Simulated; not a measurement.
# Timings for CH8BFSi2: ωB97X and ωB97M-V

CH8BFSi2 has 13 atoms, and is taken here with a charge of +1 and with spin multiplicity 2. A run at the ωB97M-V/aug-cc-pVTZ level (422 basis functions) needed 76 s, on 4 threads of an Arm Neoverse V1.

Neighbour distances include: Si–C 1.89 Å, B–Si 2.04 Å, B–F 1.33 Å, B–C 1.54 Å. Single points with forces, run with an electronic-structure code. Each one ran with 4 threads of an Arm Neoverse V1.
- ωB97M-V (aug-cc-pVTZ, 422 functions; unrestricted): 76 s; energy −746.23586 hartree
- ωB97X (ANO-RCC-VTZP, 270 functions; restricted open-shell): 48 s; energy −747.65398 hartree

No ratio is drawn from the two times, since the runs differ in settings.

The ωB97M-V/aug-cc-pVTZ run was launched with `dft run in.yaml --threads 4 --pin off --events-out ev --progress --plain --max-ram 10444MiB`.

Each time is the wall time of a single run on a shared host, where other jobs can slow it. The times of the program are those of a development build of December 2026. Unless noted, its times include a search for a lower state from other starts. The results hold for the settings shown, and need not be converged.
